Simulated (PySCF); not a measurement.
# C2HLiNS: results and run times by method

C2HLiNS has 6 atoms, and is taken here with a charge of +1 and with spin multiplicity 1. A run at the HSE06/ma-def2-SVP level (94 basis functions) took 4.6 s in PySCF, on 1 thread of an Arm Neoverse V1. Every run below took under ten seconds.

Neighbour distances include: C–S 1.61 Å, C–N 1.16 Å, C–C 1.43 Å, Li–N 1.90 Å. Single points, run with PySCF 2.14.0 (with in-house routines). Settings: density fitting. Each run used 1 thread of an Arm Neoverse V1.
- HSE06 (ma-def2-SVP, 94 functions): 4.6 s; energy −536.53759 hartree, HOMO–LUMO gap 2.64 eV
- ωB97X-D3(BJ) (def2-TZVP, 150 functions): 3.7 s; energy −537.16409 hartree, HOMO–LUMO gap 8.09 eV

No ratio is drawn from the two times, since the runs differ in settings.

Times are wall-clock times, each measured once on a host shared with other jobs, which makes it rough. Results belong to these settings; their convergence is not shown here.
